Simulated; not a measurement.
# H4TeS at 10 levels of theory: results, times and hardware

H4TeS (SMILES S.[TeH2]) has 6 atoms, and is taken here as neutral and with spin multiplicity 1. A run at the CCSD(T)/def2-TZVPPD level (178 basis functions) finished in 59 s, on 2 threads of an Arm Neoverse V1.

Neighbour distances: Te–H 1.66 Å, S–H 1.34 Å. No bond of normal length joins H2S and H2Te, which come within 2.81 Å. Single points, computed with an electronic-structure code. Settings: core potential. Each one ran with 2 threads of an Arm Neoverse V1.

| Method | Basis | Energy (hartree) | Correlation energy (hartree) | HOMO–LUMO gap (eV) | Wall time | Notes |
| --- | --- | --- | --- | --- | --- | --- |
| PBE-D4 | def2-TZVPPD (178 functions) | −668.43295 | – | – | 2.0 s |  |
| revPBE-D4 | def2-TZVPPD (178 functions) | −668.60105 | – | – | 1.9 s |  |
| B97M-V | def2-TZVPPD (178 functions) | −668.50672 | – | – | 8.5 s |  |
| r²SCAN-D4 | def2-TZVPPD (178 functions) | −668.69101 | – | – | 4.1 s |  |
| B3LYP-D4 | def2-TZVPPD (178 functions) | −668.73899 | – | – | 3.2 s |  |
| HSE06-D4 | def2-TZVPPD (178 functions) | −668.47656 | – | – | 3.0 s |  |
| PBE0-D4 | def2-TZVPPD (178 functions) | −668.48656 | – | 5.83 | 2.7 s |  |
| B2PLYP | def2-TZVPPD (178 functions) | −668.30930 | – | – | 4.8 s | 9 frozen orbitals |
| MP2 | def2-QZVPPD (302 functions) | −667.72320 | −0.84984 | – | 10 s | 9 frozen orbitals |
| CCSD(T) | def2-TZVPPD (178 functions) | −667.56784 | −0.70730 | – | 59 s | 9 frozen orbitals |

With matching settings and hardware, PBE0-D4/def2-TZVPPD took about 1.4 times as long as PBE-D4/def2-TZVPPD, B2PLYP/def2-TZVPPD about 2.4 times and CCSD(T)/def2-TZVPPD about 29 times. No ratio to PBE-D4/def2-TZVPPD is drawn for MP2/def2-QZVPPD, since the runs differ in settings.

The CCSD(T)/def2-TZVPPD run was launched with `dft run in.yaml --threads 2 --pin off --events-out ev --progress --plain --max-ram 5222MiB`.

Times are wall-clock times, each measured once on a shared host, where other jobs can slow it. The times of the program are those of a development build of December 2026. Unless noted, its times include a search for a lower state from other starts. The results hold for the settings shown, and need not be converged.
